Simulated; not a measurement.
# The cost of calculations on C2HAlSi

C2HAlSi (SMILES [C]1[C]2=[SiH][Al]12) has 5 atoms, and is taken here as neutral and with spin multiplicity 3, which need not be its ground state. A run at the r²SCAN-D4/def2-SVP level (69 basis functions) needed 7.5 s, on 1 thread of an Intel Xeon at 2.5 GHz (Skylake/Cascade Lake). Every run below took under ten seconds.

Neighbour distances include: Al–Si 2.42 Å, Si–C 1.87 Å, Al–C 1.96 to 2.38 Å, C–C 1.26 Å. Single points, run with an electronic-structure code. Settings: unrestricted. Each run used 1 thread of an Intel Xeon at 2.5 GHz (Skylake/Cascade Lake).
- r²SCAN-D4 (def2-SVP, 69 functions; no search from other starts): 7.5 s; energy −608.22250 hartree
- HF (STO-3G, 29 functions): 6.6 s; energy −599.76722 hartree

No cost ratio is given, since the runs differ in settings. ⟨S²⟩ of the unrestricted determinant reaches 2.82, against 2.00 for a pure spin state. A busy host probably lengthened the run of HF/STO-3G.

The r²SCAN-D4/def2-SVP run was launched with `dft run input.yaml --threads 1 --pin off --max-ram 2610MiB --events-out events.jsonl --progress --plain --runs-dir runs`.

Each time is the wall time of a single run on a host shared with other jobs, which makes it rough. The times of the program are those of a development build of December 2026. Unless noted, its times include a search for a lower state from other starts. The results hold for the settings shown, and need not be converged.
